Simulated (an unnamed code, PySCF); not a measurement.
# The cost of calculations on C4H9B

C4H9B (SMILES CBC1CC1) has 14 atoms, and is taken here as neutral and with spin multiplicity 1. A run at the MP2/def2-TZVPP level (281 basis functions) finished in 6.6 s in the unnamed code, on 2 threads of an Arm Neoverse V1.

Neighbour distances: C–C 1.48 to 1.54 Å, B–C 1.54 to 1.57 Å, C–H 1.09 to 1.11 Å, B–H 1.22 Å. Single points, run with the unnamed code. Each run used 2 threads of an Arm Neoverse V1.

| Method | Basis | Energy (hartree) | Correlation energy (hartree) | Wall time | Notes |
| --- | --- | --- | --- | --- | --- |
| MP2 | def2-TZVPP (281 functions) | −182.21714 | −0.78622 | 6.6 s | 5 frozen orbitals |
| CCSD(T) | def2-SVP (115 functions) | −181.96612 | −0.72960 | 12 s | 5 frozen orbitals |

No cost ratio is given, since the runs differ in settings.

Another geometry was used too. Neighbour distances: C–C 1.48 to 1.53 Å, B–C 1.54 to 1.56 Å, C–H 1.09 to 1.11 Å, B–H 1.22 Å. NMR calculation, run with PySCF 2.14.0 (with in-house routines). Settings: pcSseg-2 (306 functions); density fitting; WP04. Result: mean C shielding 159.5 ppm, mean H shielding 30.25 ppm, HOMO–LUMO gap 6.89 eV.

Another geometry was used too. Neighbour distances: C–C 1.48 to 1.52 Å, B–C 1.54 to 1.57 Å, C–H 1.08 to 1.09 Å, B–H 1.17 Å. Single point, run with the unnamed code. Settings: def2-SVP (115 functions); no search from other starts. r²SCAN-D4 took 2.0 s on 2 threads of an Arm Neoverse V1. Result: energy −182.40540 hartree.

The MP2/def2-TZVPP run was launched with `dft run input.yaml --threads 2 --pin off --max-ram 4350MiB --events-out events.jsonl --progress --plain --runs-dir runs`.

Times are wall-clock times, each measured once on a host shared with other jobs, which makes it rough. The times of the unnamed code are those of a development build of December 2026. Unless noted, its times include a search for a lower state from other starts. Results belong to these settings; their convergence is not shown here.
